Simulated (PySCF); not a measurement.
# C9H10: results and run times by method

C9H10 has 19 atoms, and is taken here as neutral and with spin multiplicity 1. An NMR calculation at the PBE0/pcSseg-1 level (203 basis functions) needed 38 s in PySCF, on 1 thread of an Intel Xeon Platinum 8488C (Sapphire Rapids).

Neighbour distances: C–C 1.33 to 1.56 Å, C–H 1.08 to 1.09 Å. NMR calculations, computed with PySCF 2.14.0 (with in-house routines). Settings: pcSseg-1 (203 functions); density fitting. Each one ran with 1 thread of an Intel Xeon Platinum 8488C (Sapphire Rapids).

| Method | Mean C shielding (ppm) | Mean H shielding (ppm) | HOMO–LUMO gap (eV) | Wall time |
| --- | --- | --- | --- | --- |
| revPBE | 98.8 | 28.36 | 4.51 | 58 s |
| PBE0 | 101.7 | 28.31 | 6.48 | 38 s |

At the same numerical settings on the same kind of machine, PBE0 took about 0.67 times as long as revPBE. A ratio under one can come from fewer iterations or a quieter host.

Times are wall-clock times, each measured once on a shared host, where other jobs can slow it. Results belong to these settings; their convergence is not shown here.
